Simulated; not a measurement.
# The cost of calculations on C12H8ClI

C12H8ClI has 22 atoms, and is taken here with a charge of +1 and with spin multiplicity 2. A run at the PBE0-D4/def2-TZVP level (507 basis functions) needed 1.7 min, on 4 threads of an Arm Neoverse V1. Every run below took under five minutes.

Neighbour distances: C–I 2.12 Å, C–Cl 1.74 Å, C–C 1.40 to 1.49 Å, C–H 1.09 Å. Single points, computed with an electronic-structure code. Settings: def2-TZVP (507 functions); unrestricted; no search from other starts; core potential. Each run used 4 threads of an Arm Neoverse V1.
- PBE-D4 (started from an earlier run): 29 s; energy −1219.12867 hartree
- PBE0-D4: 1.7 min; energy −1219.21124 hartree

No ratio is drawn from the two times, since the runs differ in settings.

The PBE0-D4 run was launched with `dft run in.yaml --threads 4 --pin off --events-out ev --progress --plain --max-ram 9574MiB`.

Each time is the wall time of a single run on a host shared with other jobs, which makes it rough. The program was a development build of December 2026, and later builds may differ in speed. The results hold for the settings shown, and need not be converged.
